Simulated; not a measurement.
# How long does CCSD(T) take for CH12SSi4?

CH12SSi4 (SMILES C[SiH]([SiH3])S[SiH2][SiH3]) has 18 atoms, and is taken here as neutral and with spin multiplicity 1. A run at the CCSD(T)/def2-SVP level (164 basis functions) finished in 27 s, on 4 threads of an Arm Neoverse V1. Every run below took under a minute.

Neighbour distances include: Si–S 2.17 to 2.19 Å, Si–Si 2.36 Å, Si–C 1.89 Å, Si–H 1.49 to 1.50 Å. Single points, computed with an electronic-structure code. Each run used 4 threads of an Arm Neoverse V1.

| Method | Basis | Energy (hartree) | Correlation energy (hartree) | Wall time | Notes |
| --- | --- | --- | --- | --- | --- |
| MP2 | def2-TZVPP (409 functions) | −1599.10453 | −0.85953 | 14 s | 26 frozen orbitals |
| CCSD(T) | def2-SVP (164 functions) | −1598.45917 | −0.80881 | 27 s | 26 frozen orbitals |

No ratio is drawn from the two times, since the runs differ in settings.

Another geometry was used too. Neighbour distances include: Si–S 2.15 to 2.17 Å, Si–Si 2.31 to 2.32 Å, Si–C 1.90 Å, Si–H 1.46 to 1.47 Å. Single point, computed with an electronic-structure code. Settings: def2-SVP (164 functions); no search from other starts. r²SCAN-D4 took 2.6 s on 4 threads of an Arm Neoverse V1. Result: energy −1600.85432 hartree.

The CCSD(T)/def2-SVP run was launched with `dft run input.yaml --threads 4 --pin off --max-ram 7830MiB --events-out events.jsonl --progress --plain --runs-dir runs`.

Each time is the wall time of a single run on a shared host, where other jobs can slow it. The times of the program are those of a development build of December 2026. Unless noted, its times include a search for a lower state from other starts. Results belong to these settings; their convergence is not shown here.
